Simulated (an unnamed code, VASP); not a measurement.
# The cost of calculations on NbZn31S32

The system is a supercell of composition NbZn31S32 with a charge of −1 per cell. A run at the HSE06 level (64 atoms, 1×1×1 shifted k mesh) took 23 s in the unnamed code, on one NVIDIA GB200 GPU and 8 threads of an Arm Neoverse V2.

Cell: 64 atoms, edges of 10.713 Å, angles of 90°, 19.21 Å³ per atom. Single point with forces, populations and analysis of states, run with the unnamed code. Settings: plane waves to 420 eV with PAW; a 1×1×1 shifted k mesh; no spin polarisation; symmetry off. HSE06 took 23 s on one NVIDIA GB200 GPU and 8 threads of an Arm Neoverse V2. Result: gap 0.93 eV, largest force 0.408 eV/Å.

The cell is the same as above. Single point with forces and stress, run with VASP 6.6.1. Settings: plane waves to 400 eV with PAW (Nb_sv, S, Zn); a 1×1×1 shifted k mesh; no spin polarisation; symmetry off. PBEsol result: largest force 0.147 eV/Å.

The HSE06 run was launched with `dft run in.yaml --threads 8 --pin off --max-ram 118750MiB --runs-dir r --events-out ev --progress --plain --backend cuda --devices 0, --max-vram 170GiB`.

Each time is the wall time of a single run on a shared host, where other jobs can slow it. Other jobs may have used the GPU too. The unnamed code was a development build of December 2026, and later builds may differ in speed. Gaps lie between the cell's highest filled and lowest empty level on the k mesh. The results hold for the settings shown, and need not be converged.
